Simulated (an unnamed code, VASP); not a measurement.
# How long does HSE06 take for Li32O15?

The system is a supercell of composition Li32O15. A run at the HSE06 level (47 atoms, 1×1×1 k mesh) took 1.8 min in VASP, on one NVIDIA H100 GPU and 1 MPI rank on an AMD EPYC 7R13 (Zen 3).

Cell: 47 atoms, edges of 8.013 Å, angles of 109.5°, 8.43 Å³ per atom. Single point with forces and stress, computed with VASP 6.6.1. Settings: plane waves to 520 eV with PAW (Li_sv, O); a 1×1×1 k mesh; no spin polarisation. HSE06 (PRECFOCK = Fast) took 1.8 min on one NVIDIA H100 GPU and 1 MPI rank on an AMD EPYC 7R13 (Zen 3). Result: gap 3.44 eV, largest force 0.035 eV/Å.

The time of HSE06 includes a first step with PBE, which took 24 s.

Starting cell: 47 atoms, edges of 8.013 Å, angles of 109.5°, 8.43 Å³ per atom. Its atoms' positions may differ from those above. Relaxation of the atoms, run with the unnamed code. Further output: fields on a grid. Settings: plane waves to 420 eV with PAW; a 2×2×2 shifted k mesh; no spin polarisation; PBE. Result: gap 2.56 eV.

Each step of the HSE06 run was launched with `mpirun -np 1 vasp_gam > vasp.out`.

Times are wall-clock times, each measured once on a host shared with other jobs, which makes it rough. Gaps lie between the cell's highest filled and lowest empty level on the k mesh. The 1×1×1 mesh is coarse, and a denser one would cost more. Results belong to these settings; their convergence is not shown here.
